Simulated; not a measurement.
# The cost of calculations on BiI3

BiI3 has 4 atoms, and is taken here as neutral and with spin multiplicity 3, which need not be its ground state. A run at the PBE0-D4/def2-TZVP level (200 basis functions) needed 26 s, on 4 threads of an Arm Neoverse V1.

Neighbour distances: Bi–I 2.85 Å. Single points, computed with an electronic-structure code. Settings: def2-TZVP (200 functions); unrestricted; no search from other starts; core potential. Each one ran with 4 threads of an Arm Neoverse V1.

| Method | Energy (hartree) | Wall time | Notes |
| --- | --- | --- | --- |
| PBE-D4 | −1107.81769 | 29 s | started from an earlier run |
| r²SCAN-D4 | −1108.26065 | 33 s | started from an earlier run |
| PBE0-D4 | −1107.85419 | 26 s |  |

No ratio to PBE-D4 is drawn for r²SCAN-D4 or PBE0-D4, because of different settings or a start from an earlier run.

The PBE0-D4 run was launched with `dft run in.yaml --threads 4 --pin off --events-out ev --progress --plain --max-ram 3916MiB`.

Each time is the wall time of a single run on a shared host, where other jobs can slow it. The times of the program are those of a development build of December 2026. The results hold for the settings shown, and need not be converged.
